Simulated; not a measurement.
# The cost of calculations on CH2AlS

CH2AlS has 5 atoms, and is taken here with a charge of +1 and with spin multiplicity 1. A run at the CCSD(T)/def2-TZVPP level (143 basis functions) needed 7.0 s, on 2 threads of an AMD EPYC 7R32. Every run below took under ten seconds.

Neighbour distances: C–S 1.50 Å, Al–C 2.32 Å, H–H 0.76 Å. No bond of normal length joins CAlS and H2, which come within 2.43 Å. Single points, computed with an electronic-structure code. Settings: def2-TZVPP (143 functions). Each one ran with 2 threads of an AMD EPYC 7R32.
- PBE-D4: 1.0 s; energy −679.24777 hartree
- r²SCAN-D4: 2.2 s; energy −679.51251 hartree
- B3LYP-D4: 1.4 s; energy −679.65241 hartree
- PBE0-D4: 1.4 s; energy −679.29343 hartree, HOMO–LUMO gap 4.07 eV
- ωB97M-V: 4.0 s; energy −679.55431 hartree
- CCSD(T) (11 frozen orbitals): 7.0 s; energy −678.61266 hartree, correlation energy −0.43643 hartree

At the same numerical settings on the same kind of machine, r²SCAN-D4 took about 2.2 times as long as PBE-D4, ωB97M-V about 4.0 times and CCSD(T) about 7.0 times.

The CCSD(T) run was launched with `dft run in.yaml --threads 2 --pin off --events-out ev --progress --plain --max-ram 4352MiB`.

Times are wall-clock times, each measured once on a shared host, where other jobs can slow it. The program was a development build of December 2026, and later builds may differ in speed. Unless noted, its times include a search for a lower state from other starts. Results belong to these settings; their convergence is not shown here.
